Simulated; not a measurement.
# CH2LiSb: results and run times by method

CH2LiSb (SMILES [LiH-][Sb+]#[CH]) has 5 atoms, and is taken here as neutral and with spin multiplicity 1. A run at the r²SCAN-D4/def2-SVP level (59 basis functions) finished in 4.2 s, on 1 thread of an AMD EPYC (Zen 3). Every run below took under ten seconds.

Neighbour distances: C–Sb 1.86 Å, Li–Sb 2.72 Å, C–H 1.06 Å, Li–H 1.38 Å. Single points, computed with an electronic-structure code. Each one ran with 1 thread of an AMD EPYC (Zen 3).

| Method | Basis | Energy (hartree) | Wall time | Notes |
| --- | --- | --- | --- | --- |
| r²SCAN-D4 | def2-SVP (59 functions) | −286.94528 | 4.2 s | no search from other starts; core potential |
| HF | STO-3G (39 functions) | −6297.11558 | 0.94 s |  |

No cost ratio is given, since the runs differ in settings.

The r²SCAN-D4/def2-SVP run was launched with `dft run input.yaml --threads 1 --pin off --max-ram 2610MiB --events-out events.jsonl --progress --plain --runs-dir runs`.

Each time is the wall time of a single run on a host shared with other jobs, which makes it rough. The program was a development build of December 2026, and later builds may differ in speed. Unless noted, its times include a search for a lower state from other starts. Results belong to these settings; their convergence is not shown here.
